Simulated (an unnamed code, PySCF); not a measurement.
# CH8OP2Si at 3 levels of theory: results, times and hardware

CH8OP2Si (SMILES CO[SiH](P)P) has 13 atoms, and is taken here as neutral and with spin multiplicity 1.

Neighbour distances include: Si–P 2.25 to 2.26 Å, Si–O 1.63 Å, C–O 1.40 Å, P–H 1.38 Å. NMR calculations, computed with PySCF 2.14.0 (with in-house routines). Settings: pcSseg-1 (146 functions); density fitting. Each one ran with 1 thread of an Arm Neoverse V1.

| Method | Mean C shielding (ppm) | Mean H shielding (ppm) | HOMO–LUMO gap (eV) | Wall time | Notes |
| --- | --- | --- | --- | --- | --- |
| BP86 | 125.8 | 28.84 | 5.37 | 20 s | also field gradients |
| PBE0 | 132.6 | 28.94 | 7.30 | 11 s |  |

No cost ratio is given, since the runs differ in settings.

Another geometry was used too. Neighbour distances include: Si–P 2.24 to 2.26 Å, Si–O 1.62 Å, C–O 1.40 Å, P–H 1.38 Å. Single point with forces, run with the unnamed code. Settings: def2-QZVP (564 functions), r²SCAN, on 4 threads of an Arm Neoverse V1. Result: energy −1090.35174 hartree, HOMO–LUMO gap 5.52 eV, dipole 1.49 D.

The r²SCAN/def2-QZVP run was launched with `dft run input.yaml --threads 4 --pin off --max-ram 10800MiB --backend cpu --events-out ev --progress --plain --runs-dir out`.

Times are wall-clock times, each measured once on a shared host, where other jobs can slow it. Results belong to these settings; their convergence is not shown here.
